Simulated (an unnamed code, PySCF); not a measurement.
C4H3F3 at 15 levels of theory: results, times and hardware

C4H3F3 (SMILES FC=CC=C(F)F) has 10 atoms, and is taken here as neutral and with spin multiplicity 1. A run at the CCSD(T)/def2-TZVPP level (259 basis functions) needed 6.3 min in the unnamed code, on 4 threads of an Arm Neoverse V1.

Neighbour distances: C–F 1.31 to 1.34 Å, C–C 1.32 to 1.44 Å, C–H 1.08 Å. Single points, computed with the unnamed code. Each one ran with 4 threads of an Arm Neoverse V1.

Method      Basis                       Energy (hartree)  Correlation energy (hartree)  HOMO–LUMO gap (eV)  Dipole (D)  Wall time  Notes
LDA         def2-TZVPP (259 functions)  −450.59680        –                             3.94                –           1.4 s
BLYP-D4     def2-TZVPP (259 functions)  −453.83958        –                             3.97                –           2.2 s
B97M-V      def2-TZVPP (259 functions)  −453.79974        –                             4.47                –           9.5 s
r²SCAN-D4   def2-TZVPP (259 functions)  −453.69172        –                             4.34                1.01        4.9 s      also forces
HSE06-D4    def2-TZVPP (259 functions)  −453.41680        –                             5.25                –           6.0 s
PBE0-D4     def2-TZVPP (259 functions)  −453.43728        –                             6.02                –           3.0 s
r²SCANh-D4  def2-TZVPP (259 functions)  −453.66607        –                             5.10                –           6.0 s
PBE-QIDH    def2-TZVPP (259 functions)  −453.36333        –                             –                   –           11 s       7 frozen orbitals
MP2         def2-QZVPP (489 functions)  −453.16708        −1.47612                      –                   –           29 s       7 frozen orbitals
RPA@PBE     def2-TZVPP (259 functions)  −453.68355        −2.09587                      –                   –           7.0 s      7 frozen orbitals
CCSD(T)     def2-TZVPP (259 functions)  −453.11032        −1.43887                      –                   –           6.3 min    7 frozen orbitals

With matching settings and hardware, PBE-QIDH/def2-TZVPP took about 7.8 times as long as LDA/def2-TZVPP, RPA@PBE/def2-TZVPP about 5.2 times and CCSD(T)/def2-TZVPP about 280 times. No ratio to LDA/def2-TZVPP is drawn for r²SCAN-D4/def2-TZVPP or MP2/def2-QZVPP, since the runs differ in settings.

Neighbour distances: C–F 1.31 to 1.34 Å, C–C 1.32 to 1.44 Å, C–H 1.08 Å. Single points with forces, computed with PySCF 2.14.0. Hardware for each run: 1 thread of an Intel Xeon Platinum 8488C (Sapphire Rapids).

Method  Basis                     Energy (hartree)  HOMO–LUMO gap (eV)  Dipole (D)
PBE     def2-SVP (113 functions)  −452.89088        4.01                0.91
r²SCAN  6-311G** (144 functions)  −453.61965        4.36                1.07
HF      def2-SVP (113 functions)  −451.12221        12.45               1.54
PBE0    def2-SVP (113 functions)  −452.89784        6.07                1.13

The CCSD(T)/def2-TZVPP run was launched with:
    dft run in.yaml --threads 4 --pin off --events-out ev --progress --plain --max-ram 10444MiB

Times are wall-clock times, each measured once on a host shared with other jobs, which makes it rough. The unnamed code was a development build of December 2026, and later builds may differ in speed. Unless noted, its times include a search for a lower state from other starts. Results belong to these settings; their convergence is not shown here.
